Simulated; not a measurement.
# Timings for Na2Cl2: PBE, RPA@PBE and more

Na2Cl2 has 4 atoms, and is taken here with a charge of +1 and with spin multiplicity 4, which need not be its ground state. A run at the RPA@PBE/def2-TZVP level (138 basis functions) finished in 3.3 s, on 4 threads of an Arm Neoverse V1, building on an earlier run. Every run below took under a minute.

Neighbour distances: Cl–Cl 2.37 Å. No bond of normal length joins Na, Na and Cl2, which come within 3.51 Å. Single points, run with an electronic-structure code. Settings: def2-TZVP (138 functions); unrestricted; no search from other starts; started from an earlier run. Each one ran with 4 threads of an Arm Neoverse V1.

| Method | Energy (hartree) | Correlation energy (hartree) | Wall time | Notes |
| --- | --- | --- | --- | --- |
| PBE-D4 | −1244.12597 | – | 2.4 s |  |
| r²SCAN-D4 | −1244.59425 | – | 11 s |  |
| HF | −1242.45323 | – | 2.9 s |  |
| BHLYP-D4 | −1244.69187 | – | 7.0 s |  |
| PBE0-D4 | −1244.20812 | – | 6.5 s |  |
| ωB97M-V | −1244.60838 | – | 26 s |  |
| PBE-QIDH | −1243.93428 | – | 6.0 s | 12 frozen orbitals |
| MP2 | −1243.12094 | −0.66769 | 2.1 s | 12 frozen orbitals |
| RPA@PBE | −1243.55138 | −1.15705 | 3.3 s | 12 frozen orbitals |

No ratio to PBE-D4 is drawn for the higher levels, because of a start from an earlier run.

The RPA@PBE run was launched with `dft run in.yaml --threads 4 --pin off --events-out ev --progress --plain --max-ram 3916MiB`.

Each time is the wall time of a single run on a shared host, where other jobs can slow it. The times of the program are those of a development build of December 2026. The results hold for the settings shown, and need not be converged.
